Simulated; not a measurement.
TaH2SCl2F3 at 2 levels of theory: results, times and hardware

TaH2SCl2F3 has 9 atoms, and is taken here as neutral and with spin multiplicity 1. A geometry optimisation at the B3LYP-D4/def2-SVP level (138 basis functions) needed 37 s, on 4 threads of an Arm Neoverse V1.

Neighbour distances at the start: Ta–Cl 2.30 to 2.34 Å, Ta–F 1.85 to 1.91 Å, S–H 1.36 to 1.38 Å. No bond of normal length joins TaCl2F3 and H2S, which come within 2.13 Å. Geometry optimisation, run with an electronic-structure code. Settings: def2-SVP (138 functions); core potential. B3LYP-D4 took 37 s on 4 threads of an Arm Neoverse V1. Result: energy −1676.11458 hartree, dipole 3.58 D.

Neighbour distances at the start: Ta–Cl 2.33 to 2.44 Å, Ta–F 1.86 to 1.88 Å, S–H 1.36 to 1.39 Å. No bond of normal length joins TaCl2F3 and H2S, which come within 2.57 Å. Geometry optimisation, run with an electronic-structure code. Settings: def2-SVP (138 functions); core potential. PBE-D4 took 23 s on 4 threads of an Arm Neoverse V2. Result: energy −1675.25888 hartree, dipole 3.46 D.

The B3LYP-D4 run was launched with:
    dft run input.yaml --threads 4 --pin off --max-ram 5120MiB --backend cpu --events-out ev --progress --plain --runs-dir out

Each time is the wall time of a single run on a host shared with other jobs, which makes it rough. The times of the program are those of a development build of December 2026. Unless noted, its times include a search for a lower state from other starts. Results belong to these settings; their convergence is not shown here.
